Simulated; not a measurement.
# How long does PBE-QIDH take for C28H30?

C28H30 has 58 atoms, and is taken here with a charge of +1 and with spin multiplicity 2. A run at the PBE-QIDH/def2-TZVP level (1048 basis functions) took 35 s, on one NVIDIA H100 GPU and 2 threads of an AMD EPYC 7R13 (Zen 3), building on an earlier run.

Neighbour distances: C–C 1.36 to 1.44 Å, C–H 1.10 to 1.11 Å. Single points, run with an electronic-structure code. Settings: def2-TZVP (1048 functions); unrestricted; no search from other starts; density fitting. Hardware for each run: one NVIDIA H100 GPU and 2 threads of an AMD EPYC 7R13 (Zen 3).

| Method | Energy (hartree) | Wall time | Notes |
| --- | --- | --- | --- |
| PBE-D4 | −1083.67244 | 15 s | started from an earlier run |
| PBE0-D4 | −1083.74514 | 12 s |  |
| PBE-QIDH | −1083.42043 | 35 s | 28 frozen orbitals; started from an earlier run |

No ratio to PBE-D4 is drawn for PBE0-D4 or PBE-QIDH, because of different settings or a start from an earlier run. ⟨S²⟩ of the unrestricted determinant reaches 2.67, against 0.75 for a pure spin state.

The PBE-QIDH run was launched with `dft run in.yaml --threads 2 --pin off --events-out ev --progress --plain --max-ram 31744MiB --backend cuda --devices 0, --max-vram 18GiB`.

Times are wall-clock times, each measured once on a host shared with other jobs, which makes it rough. Other jobs may have used the GPU too. The times of the program are those of a development build of December 2026. The results hold for the settings shown, and need not be converged.
